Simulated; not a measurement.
# How long does r²SCAN take for C2H8GaSi?

C2H8GaSi (SMILES C[CH2][GaH][SiH2]) has 12 atoms, and is taken here as neutral and with spin multiplicity 2. A run at the r²SCAN-D4/def2-SVP level (118 basis functions) took 4.2 s, on 2 threads of an Intel Xeon Platinum 8488C (Sapphire Rapids). Every run below took under a minute.

Neighbour distances include: Ga–Si 2.40 Å, Ga–C 2.08 Å, C–C 1.53 Å, Ga–H 1.65 Å. Single points, computed with an electronic-structure code. Settings: unrestricted. Hardware for each run: 2 threads of an Intel Xeon Platinum 8488C (Sapphire Rapids).

| Method | Basis | Energy (hartree) | Wall time | Notes |
| --- | --- | --- | --- | --- |
| r²SCAN-D4 | def2-SVP (118 functions) | −2294.82539 | 4.2 s | no search from other starts |
| HF | STO-3G (45 functions) | −2266.02830 | 10 s |  |

No cost ratio is given, since the runs differ in settings. ⟨S²⟩ of the unrestricted determinant reaches 1.66, against 0.75 for a pure spin state.

The r²SCAN-D4/def2-SVP run was launched with `dft run input.yaml --threads 2 --pin off --max-ram 4350MiB --events-out events.jsonl --progress --plain --runs-dir runs`.

Times are wall-clock times, each measured once on a shared host, where other jobs can slow it. The times of the program are those of a development build of December 2026. Unless noted, its times include a search for a lower state from other starts. Results belong to these settings; their convergence is not shown here.
